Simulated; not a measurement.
# The cost of calculations on Al2F2

Al2F2 has 4 atoms, and is taken here as neutral and with spin multiplicity 3, which need not be its ground state. A run at the CCSD(T)/def2-TZVPP level (146 basis functions) needed 30 s, on 4 threads of an Arm Neoverse V1, building on an earlier run. Every run below took under a minute.

Neighbour distances: Al–Al 2.45 Å, Al–F 1.65 Å. Single points, run with an electronic-structure code. Settings: unrestricted; no search from other starts; started from an earlier run. Each run used 4 threads of an Arm Neoverse V1.

| Method | Basis | Energy (hartree) | Correlation energy (hartree) | Wall time | Notes |
| --- | --- | --- | --- | --- | --- |
| LDA | def2-TZVP (136 functions) | −681.36577 | – | 0.65 s |  |
| PBE-D4 | def2-TZVP (136 functions) | −684.27516 | – | 1.1 s |  |
| B97M-V | def2-TZVP (136 functions) | −684.53505 | – | 4.2 s |  |
| r²SCAN-D4 | def2-TZVP (136 functions) | −684.59741 | – | 3.0 s |  |
| HF | def2-TZVP (136 functions) | −682.91231 | – | 1.4 s |  |
| PBE0-D4 | def2-TZVP (136 functions) | −684.31190 | – | 1.6 s |  |
| ωB97M-V | def2-TZVP (136 functions) | −684.64005 | – | 4.9 s |  |
| B2PLYP | def2-TZVP (136 functions) | −684.38959 | – | 2.2 s | 12 frozen orbitals |
| MP2 | def2-TZVP (136 functions) | −683.51616 | −0.60384 | 1.1 s | 12 frozen orbitals |
| RPA@PBE | def2-TZVP (136 functions) | −683.81439 | −0.95768 | 1.9 s | 12 frozen orbitals |
| CCSD(T) | def2-TZVPP (146 functions) | −683.55173 | −0.63920 | 30 s | 12 frozen orbitals |

No ratio to PBE-D4/def2-TZVP is drawn for the higher levels, because of different settings or a start from an earlier run.

The CCSD(T)/def2-TZVPP run was launched with `dft run in.yaml --threads 4 --pin off --events-out ev --progress --plain --max-ram 3916MiB`.

Times are wall-clock times, each measured once on a shared host, where other jobs can slow it. The program was a development build of December 2026, and later builds may differ in speed. Results belong to these settings; their convergence is not shown here.
